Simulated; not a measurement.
# Li2GeH2S at 2 levels of theory: results, times and hardware

Li2GeH2S has 6 atoms, and is taken here as neutral and with spin multiplicity 1. A run at the r²SCAN-D4/def2-SVP level (78 basis functions) needed 4.2 s, on 1 thread of an Arm Neoverse V2.

Neighbour distances include: Ge–S 2.19 Å, Li–Ge 2.93 Å, Li–S 2.13 to 2.33 Å, Ge–H 1.71 Å. Single points, computed with an electronic-structure code. Each one ran with 1 thread of an Arm Neoverse V2.

| Method | Basis | Energy (hartree) | Wall time | Notes |
| --- | --- | --- | --- | --- |
| r²SCAN-D4 | def2-SVP (78 functions) | −2491.01700 | 4.2 s | no search from other starts |
| HF | STO-3G (39 functions) | −2460.81828 | 0.22 s |  |

No ratio is drawn from the two times, since the runs differ in settings.

The r²SCAN-D4/def2-SVP run was launched with `dft run input.yaml --threads 1 --pin off --max-ram 2610MiB --events-out events.jsonl --progress --plain --runs-dir runs`.

Times are wall-clock times, each measured once on a host shared with other jobs, which makes it rough. The times of the program are those of a development build of December 2026. Unless noted, its times include a search for a lower state from other starts. The results hold for the settings shown, and need not be converged.
